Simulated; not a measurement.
Timings for CaSiOCl: HF and r²SCAN

CaSiOCl (SMILES Cl[Si]1[O][Ca]1) has 4 atoms, and is taken here as neutral and with spin multiplicity 2. A run at the r²SCAN-D4/def2-SVP level (74 basis functions) took 12 s, on 1 thread of an AMD EPYC (Zen 3).

Neighbour distances: Ca–Si 2.80 Å, Si–Cl 2.11 Å, Ca–O 2.00 Å, Si–O 1.56 Å. Single points, computed with an electronic-structure code. Settings: unrestricted. Each one ran with 1 thread of an AMD EPYC (Zen 3).

Method     Basis                    Energy (hartree)  Wall time  Notes
r²SCAN-D4  def2-SVP (74 functions)  −1502.08781       12 s       no search from other starts
HF         STO-3G (36 functions)    −1484.02597       4.2 s

No cost ratio is given, since the runs differ in settings. A busy host probably lengthened the run of HF/STO-3G.

The r²SCAN-D4/def2-SVP run was launched with:
    dft run input.yaml --threads 1 --pin off --max-ram 2610MiB --events-out events.jsonl --progress --plain --runs-dir runs

Times are wall-clock times, each measured once on a host shared with other jobs, which makes it rough. The program was a development build of December 2026, and later builds may differ in speed. Unless noted, its times include a search for a lower state from other starts. The results hold for the settings shown, and need not be converged.
